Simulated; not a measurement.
What PBE and MP2 cost for C3H12InNOSi

C3H12InNOSi has 19 atoms, and is taken here with a charge of +1 and with spin multiplicity 2. A run at the MP2/def2-QZVPP level (797 basis functions) took 18 s, on one NVIDIA H100 GPU and 2 threads of an AMD EPYC 7R13 (Zen 3). Every run below took under a minute.

Neighbour distances include: In–O 2.00 Å, In–N 2.00 Å, In–C 2.12 Å, Si–O 1.61 Å. Single points, run with an electronic-structure code. Settings: unrestricted; core potential. Hardware for each run: one NVIDIA H100 GPU and 2 threads of an AMD EPYC 7R13 (Zen 3).

Method     Basis                       Energy (hartree)  Correlation energy (hartree)  Wall time  Notes
PBE-D4     def2-TZVPP (415 functions)  −730.55609        –                             30 s
r²SCAN-D4  def2-TZVPP (415 functions)  −730.92264        –                             20 s
B3LYP-D4   def2-TZVPP (415 functions)  −731.13628        –                             10 s
PBE0-D4    def2-TZVPP (415 functions)  −730.60534        –                             12 s
ωB97M-V    def2-TZVPP (415 functions)  −730.81275        –                             19 s
B2PLYP     def2-TZVPP (415 functions)  −730.46851        –                             22 s       14 frozen orbitals
MP2        def2-TZVPP (415 functions)  −729.30404        −1.34265                      11 s       14 frozen orbitals
MP2        def2-QZVPP (797 functions)  −729.59052        −1.60532                      18 s       14 frozen orbitals

No ratio to PBE-D4/def2-TZVPP is drawn for the higher levels, because of different settings or searches for a lower state.

The MP2/def2-QZVPP run was launched with:
    dft run in.yaml --threads 2 --pin off --events-out ev --progress --plain --max-ram 32768MiB --backend cuda --devices 0, --max-vram 18GiB

Times are wall-clock times, each measured once on a shared host, where other jobs can slow it. Other jobs may have used the GPU too. The times of the program are those of a development build of December 2026. Unless noted, its times include a search for a lower state from other starts. The results hold for the settings shown, and need not be converged.
